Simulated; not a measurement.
# C2H10N2Zr at 2 levels of theory: results, times and hardware

C2H10N2Zr has 15 atoms, and is taken here as neutral and with spin multiplicity 1. A run at the r²SCAN-D4/def2-SVP level (137 basis functions) took 3.6 s, on 2 threads of an Arm Neoverse V2. Every run below took under ten seconds.

Neighbour distances: Zr–N 2.08 to 2.53 Å, Zr–C 2.07 to 2.25 Å, N–H 1.02 to 1.03 Å, C–H 1.10 to 1.11 Å. Single points, computed with an electronic-structure code. Each one ran with 2 threads of an Arm Neoverse V2.
- r²SCAN-D4 (def2-SVP, 137 functions; no search from other starts; core potential): 3.6 s; energy −238.52332 hartree, HOMO–LUMO gap 2.09 eV
- HF (STO-3G, 57 functions): 0.52 s; energy −3691.28228 hartree

No cost ratio is given, since the runs differ in settings.

The r²SCAN-D4/def2-SVP run was launched with `dft run input.yaml --threads 2 --pin off --max-ram 6090MiB --events-out events.jsonl --progress --plain --runs-dir runs`.

Each time is the wall time of a single run on a shared host, where other jobs can slow it. The times of the program are those of a development build of December 2026. Unless noted, its times include a search for a lower state from other starts. The results hold for the settings shown, and need not be converged.
